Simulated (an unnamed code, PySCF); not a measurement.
# C4H11BSi2: results and run times by method

C4H11BSi2 (SMILES BC(C#C)[SiH2]C[SiH3]) has 18 atoms, and is taken here as neutral and with spin multiplicity 1. A run at the CCSD(T)/def2-SVP level (161 basis functions) needed 37 s in the unnamed code, on 4 threads of an Arm Neoverse V1.

Neighbour distances include: Si–C 1.87 to 1.95 Å, C–C 1.22 to 1.45 Å, B–C 1.55 Å, Si–H 1.49 Å. Single points, run with the unnamed code. Each run used 4 threads of an Arm Neoverse V1.
- MP2 (def2-TZVPP, 393 functions; 15 frozen orbitals): 13 s; energy −761.44770 hartree, correlation energy −1.00389 hartree
- CCSD(T) (def2-SVP, 161 functions; 15 frozen orbitals): 37 s; energy −760.97788 hartree, correlation energy −0.93869 hartree

No cost ratio is given, since the runs differ in settings.

Another geometry was used too. Neighbour distances include: Si–C 1.90 to 1.94 Å, C–C 1.20 to 1.44 Å, B–C 1.54 Å, Si–H 1.46 to 1.47 Å. NMR calculation with field gradients, computed with PySCF 2.14.0 (with in-house routines). Settings: pcSseg-1 (188 functions); density fitting; PBE0. Result: mean C shielding 141.4 ppm, mean H shielding 27.99 ppm, HOMO–LUMO gap 5.83 eV.

Neighbour distances include: Si–C 1.90 to 1.94 Å, C–C 1.20 to 1.44 Å, B–C 1.54 Å, Si–H 1.46 to 1.47 Å. Single point, run with the unnamed code. Settings: def2-SVP (161 functions); no search from other starts. r²SCAN-D4 took 2.3 s on 4 threads of an Arm Neoverse V1. Result: energy −762.30271 hartree.

The CCSD(T)/def2-SVP run was launched with `dft run input.yaml --threads 4 --pin off --max-ram 7830MiB --events-out events.jsonl --progress --plain --runs-dir runs`.

Times are wall-clock times, each measured once on a host shared with other jobs, which makes it rough. The unnamed code was a development build of December 2026, and later builds may differ in speed. Unless noted, its times include a search for a lower state from other starts. The results hold for the settings shown, and need not be converged.
